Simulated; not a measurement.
# What LC-ωPBE and ωB97 cost for CHAlOSe

CHAlOSe has 5 atoms, and is taken here with a charge of +1 and with spin multiplicity 2. A run at the ωB97/x2c-TZVPPall level (166 basis functions) finished in 76 s, on 2 threads of an Arm Neoverse V1. Every run below took under five minutes.

Neighbour distances include: C–Se 1.75 Å, Al–O 1.77 Å, Al–C 1.89 Å, C–O 1.34 Å. Single points with forces, computed with an electronic-structure code. Settings: unrestricted. Each one ran with 2 threads of an Arm Neoverse V1.

| Method | Basis | Energy (hartree) | Wall time | Notes |
| --- | --- | --- | --- | --- |
| LC-ωPBE | def2-TZVP (153 functions) | −2757.13559 | 8.0 s | density fitting |
| ωB97 | x2c-TZVPPall (166 functions) | −2786.64785 | 76 s |  |

No ratio is drawn from the two times, since the runs differ in settings.

The ωB97/x2c-TZVPPall run was launched with `dft run in.yaml --threads 2 --pin off --events-out ev --progress --plain --max-ram 4352MiB`.

Each time is the wall time of a single run on a host shared with other jobs, which makes it rough. The program was a development build of December 2026, and later builds may differ in speed. Unless noted, its times include a search for a lower state from other starts. Results belong to these settings; their convergence is not shown here.
